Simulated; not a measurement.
# What PBE and r²SCAN cost for Ni2B

The system is a crystal of composition Ni2B. A relaxation of cell and atoms at the r²SCAN level (6 atoms, 12×12×12 k mesh) took 72 s, on 4 threads of an Arm Neoverse V2.

Starting cell: 6 atoms, space group I4/mcm, edges of 4.112 Å, angles of 105.7°, 105.7° and 117.4°, 8.79 Å³ per atom. Relaxations of cell and atoms, run with an electronic-structure code. Settings: a 12×12×12 k mesh; no spin polarisation.
- PBE (plane waves to 420 eV with PAW): 1.8 min on 1 thread of an AMD EPYC 7R43 (Zen 3); relaxed volume 8.80 Å³/atom, no gap
- r²SCAN (plane waves to 500 eV with PAW): 72 s on 4 threads of an Arm Neoverse V2; relaxed volume 8.53 Å³/atom, no gap

No cost ratio is given, since the runs differ in hardware and settings.

The r²SCAN run was launched with `dft run input.yaml --threads 4 --pin off --max-ram 8192MiB --backend cpu --events-out ev --progress --plain --runs-dir out`.

Times are wall-clock times, each measured once on a host shared with other jobs, which makes it rough. The times of the program are those of a development build of December 2026. The results hold for the settings shown, and need not be converged.
